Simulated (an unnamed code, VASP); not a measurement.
Timings for LiF: HSE06 and more

The system is a periodic cell of composition LiF. A run at the HSE06 level (128 atoms, 1×1×1 k mesh) took 32 s in the unnamed code, on one NVIDIA GB300 GPU and 8 threads of an Arm Neoverse V2.

Cell: 128 atoms, space group Fm-3m, edges of 11.335 Å, angles of 60°, 8.05 Å³ per atom. Single points with forces, populations and analysis of states, computed with the unnamed code. Settings: a 1×1×1 k mesh; no spin polarisation. Each run used one NVIDIA GB300 GPU and 8 threads of an Arm Neoverse V2.

Method  Basis        Gap (eV)  Wall time
r²SCAN  PAW, 500 eV  10.20     6.3 s
HSE06   PAW, 420 eV  11.54     32 s

No ratio is drawn from the two times, since the runs differ in settings.

The cell is the same as above. Single points, computed with VASP 6.6.1. Settings: plane waves to 520 eV with PAW (F, Li_sv); no spin polarisation.

Method  k mesh         Gap (eV)  Hardware                                                Notes
PBEsol  1×1×1 shifted  9.53      4 MPI ranks, Intel Xeon Platinum 8259CL (Cascade Lake)
r²SCAN  1×1×1          10.43     1 MPI rank, Intel Xeon Platinum 8259CL (Cascade Lake)   also fields on a grid

Each step of the r²SCAN (VASP) run was launched with:
    mpirun -np 1 vasp_gam > vasp.out

Times are wall-clock times, each measured once on a host shared with other jobs, which makes it rough. Other jobs may have used the GPU too. The times of the unnamed code are those of a development build of December 2026. Gaps are read on the k mesh, which can miss the band edges. Results belong to these settings; their convergence is not shown here.
